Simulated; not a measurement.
# The cost of calculations on HgAl2Te4

The system is a crystal of composition HgAl2Te4. A run at the HSE06 level (7 atoms, 4×4×4 k mesh) needed 71 s, on one NVIDIA H100 GPU and 2 threads of an AMD EPYC 7R13 (Zen 3). Every run below took under five minutes.

Cell: 7 atoms, space group I-4, edges of 7.401 Å, angles of 130.2°, 130.2° and 73.1°, 32.99 Å³ per atom. Single points with forces, stress and bands on a path, computed with an electronic-structure code. Settings: no spin polarisation.
- PBE (plane waves to 420 eV with PAW; 6×6×6 mesh; also fields on a grid): 31 s on 2 threads of an AMD EPYC 7R13 (Zen 3); gap 1.19 eV, pressure 1.1 GPa, largest force 0.157 eV/Å
- r²SCAN (plane waves to 500 eV with PAW; 6×6×6 mesh): 32 s on 2 threads of an AMD EPYC 7R13 (Zen 3); gap 1.55 eV, pressure 0.0 GPa, largest force 0.004 eV/Å
- HSE06 (plane waves to 420 eV with PAW; 4×4×4 mesh): 71 s on one NVIDIA H100 GPU and 2 threads of an AMD EPYC 7R13 (Zen 3); gap 1.92 eV, pressure −0.3 GPa, largest force 0.047 eV/Å
- PBE0 (plane waves to 420 eV with PAW; 4×4×4 mesh): 76 s on one NVIDIA H100 GPU and 2 threads of an AMD EPYC 7R13 (Zen 3); gap 2.54 eV, pressure −0.4 GPa, largest force 0.052 eV/Å

No ratio to PBE is drawn for r²SCAN, HSE06 or PBE0, since the runs differ in hardware or settings.

Starting cell: 7 atoms, space group I-4, edges of 7.312 Å, angles of 130.5°, 130.5° and 72.7°, 31.59 Å³ per atom. Relaxation of cell and atoms, run with an electronic-structure code. Settings: plane waves to 500 eV with PAW; a 6×6×6 k mesh; no spin polarisation. r²SCAN+rVV10 took 1.9 min on 4 threads of an Arm Neoverse V2. Result: relaxed volume 32.14 Å³/atom, gap 1.51 eV.

The r²SCAN+rVV10 run was launched with `dft run input.yaml --threads 4 --pin off --max-ram 4608MiB --backend cpu --events-out ev --progress --plain --runs-dir out`.

Each time is the wall time of a single run on a host shared with other jobs, which makes it rough. Other jobs may have used the GPU too. The times of the program are those of a development build of December 2026. Gaps are read on the k mesh, which can miss the band edges. Results belong to these settings; their convergence is not shown here.
